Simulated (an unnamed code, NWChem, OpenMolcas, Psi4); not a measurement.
# What PBE and CCSD(T) cost for InN2H5

InN2H5 (SMILES [NH2][InH][NH2]) has 8 atoms, and is taken here as neutral and with spin multiplicity 3, which need not be its ground state. A run at the CCSD(T)/def2-SVP level (79 basis functions) took 1.7 min in the unnamed code, on 1 thread of an Intel Xeon Platinum 8259CL (Cascade Lake).

Neighbour distances: In–N 2.02 Å, In–H 1.70 Å, N–H 1.01 Å. Single points, run with the unnamed code. Settings: def2-SVP (79 functions); unrestricted; core potential. Each run used 1 thread of an Intel Xeon Platinum 8259CL (Cascade Lake).

| Method | Energy (hartree) | Correlation energy (hartree) | Wall time | Notes |
| --- | --- | --- | --- | --- |
| BLYP | −302.29885 | – | 35 s |  |
| PBE | −302.25307 | – | 33 s |  |
| r²SCAN | −302.39577 | – | 39 s |  |
| HF | −300.76350 | – | 17 s |  |
| B3LYP | −302.45025 | – | 25 s |  |
| PBE0 | −302.24943 | – | 25 s |  |
| ωB97M-V | −302.25266 | – | 3.1 min |  |
| PBE-QIDH | −301.91030 | – | 29 s | 6 frozen orbitals |
| MP2 | −301.16960 | −0.40610 | 21 s | 6 frozen orbitals |
| RPA@PBE | −301.46279 | −0.77286 | 57 s | 6 frozen orbitals |
| CCSD(T) | −301.22300 | −0.45950 | 1.7 min | 6 frozen orbitals |

No ratio to PBE is drawn for the higher levels, because of different settings or searches for a lower state. MP2 gives 88 % of the correlation energy of CCSD(T).

The geometry is the same as above. Single points, computed with Psi4 1.11. Settings: def2-SVP (79 functions); unrestricted; core potential.

| Method | Energy (hartree) | Correlation energy (hartree) | Dipole (D) | Hardware | Notes |
| --- | --- | --- | --- | --- | --- |
| PBE | −302.25307 | – | 3.61 | 1 thread, AMD EPYC 9R45 (Zen 5) |  |
| r²SCAN | −302.39594 | – | 3.70 | 1 thread, AMD EPYC 9R45 (Zen 5) |  |
| B3LYP | −302.44376 | – | 1.63 | 1 thread, AMD EPYC 9R45 (Zen 5) |  |
| B2PLYP | −301.96983 | – | – | 1 thread, AMD EPYC 9R45 (Zen 5) | 6 frozen orbitals; density fitting for correlation |
| MP2 | −301.16959 | −0.40610 | – | 1 thread, Intel Xeon Platinum 8488C (Sapphire Rapids) | 6 frozen orbitals |
| MP3 | −301.19874 | −0.43525 | – | 1 thread, AMD EPYC 9R45 (Zen 5) | 6 frozen orbitals |
| CCSD(T) | −301.22299 | −0.45950 | – | 1 thread, Intel Xeon Platinum 8488C (Sapphire Rapids) | 6 frozen orbitals |

MP2 gives 88 % of the correlation energy of CCSD(T).

The geometry is the same as above. Single points, run with OpenMolcas 26.06. Settings: def2-SVP (79 functions); core potential. Hardware for each run: 1 thread of an AMD EPYC 7R43 (Zen 3).

| Method | Energy (hartree) | Dipole (D) | Notes |
| --- | --- | --- | --- |
| PBE | −302.25307 | 3.61 | unrestricted |
| r²SCAN | −302.39568 | 3.70 | unrestricted |
| HF | −300.73271 | 4.45 | unrestricted |
| B3LYP | −302.44376 | 1.63 | unrestricted |
| CCSD(T) | −301.22298 | – | 6 frozen orbitals; restricted open-shell |

The geometry is the same as above. Single points, run with NWChem 7.3.0. Settings: def2-SVP (79 functions); unrestricted; core potential. Each run used 1 thread of an Intel Xeon at 2.3 GHz.

| Method | Energy (hartree) | Correlation energy (hartree) | Dipole (D) | Notes |
| --- | --- | --- | --- | --- |
| PBE | −302.25307 | – | 3.61 |  |
| B3LYP | −302.44376 | – | 1.63 |  |
| MP2 | −301.16960 | −0.40610 | – | 6 frozen orbitals |

The CCSD(T) (unnamed code) run was launched with `dft run input.yaml --threads 1 --pin off --max-ram 3480MiB --events-out events.jsonl --progress --plain --runs-dir runs`.

Each time is the wall time of a single run on a shared host, where other jobs can slow it. The unnamed code was a development build of December 2026, and later builds may differ in speed. Unless noted, its times include a search for a lower state from other starts. Results belong to these settings; their convergence is not shown here.
